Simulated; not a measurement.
# How long does r²SCAN take for NbZn30S32?

The system is a supercell of composition NbZn30S32. A run at the r²SCAN level (63 atoms, 1×1×1 shifted k mesh) needed 8.2 s, on one NVIDIA GB200 GPU and 8 threads of an Arm Neoverse V2. Every run below took under a minute.

Cell: 63 atoms, edges of 10.713 Å, angles of 90°, 19.51 Å³ per atom. Single point with forces, populations and analysis of states, computed with an electronic-structure code. Settings: plane waves to 500 eV with PAW; a 1×1×1 shifted k mesh; spin-polarised; symmetry off. r²SCAN took 8.2 s on one NVIDIA GB200 GPU and 8 threads of an Arm Neoverse V2. Result: gap 0.44 eV, largest force 0.156 eV/Å, net moment 1.00 μB.

Starting cell: 63 atoms, edges of 10.713 Å, angles of 90°, 19.51 Å³ per atom. Its atoms' positions may differ from those above. Relaxation of the atoms, computed with an electronic-structure code. Further output: populations. Settings: plane waves to 420 eV with PAW; a 1×1×1 shifted k mesh; spin-polarised; symmetry off. PBEsol took 13 s on one NVIDIA GB200 GPU and 8 threads of an Arm Neoverse V2. Result: gap 0.06 eV, net moment 1.00 μB.

The r²SCAN run was launched with `dft run in.yaml --threads 8 --pin off --max-ram 118750MiB --runs-dir r --events-out ev --progress --plain --backend cuda --devices 0, --max-vram 170GiB`.

Times are wall-clock times, each measured once on a shared host, where other jobs can slow it. Other jobs may have used the GPU too. The program was a development build of December 2026, and later builds may differ in speed. With spin, its times can include a search for a lower state. Gaps lie between the cell's highest filled and lowest empty level on the k mesh. The results hold for the settings shown, and need not be converged.
